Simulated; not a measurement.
# How long does r²SCAN take for LiGaS2?

The system is a crystal of composition LiGaS2. A run at the r²SCAN level (4 atoms, 6×6×6 k mesh) took 68 s, on 4 threads of an Arm Neoverse N1. Every run below took under five minutes.

Cell: 4 atoms, space group P4/mmm, edges of 3.595, 3.595 and 4.901 Å, angles of 90°, 15.84 Å³ per atom. Single points with optical spectra, run with an electronic-structure code. Settings: a 6×6×6 k mesh; no spin polarisation. Hardware for each run: 4 threads of an Arm Neoverse N1.
- LDA (plane waves to 420 eV with PAW): 37 s; no gap
- PBE (plane waves to 420 eV with PAW): 36 s; no gap
- r²SCAN (plane waves to 500 eV with PAW): 68 s; no gap

No ratio to PBE is drawn for r²SCAN, since the runs differ in settings.

The r²SCAN run was launched with `dft run input.yaml --threads 4 --pin off --max-ram 3686MiB --backend cpu --events-out ev --progress --plain --runs-dir out`.

Times are wall-clock times, each measured once on a shared host, where other jobs can slow it. The program was a development build of December 2026, and later builds may differ in speed. The results hold for the settings shown, and need not be converged.
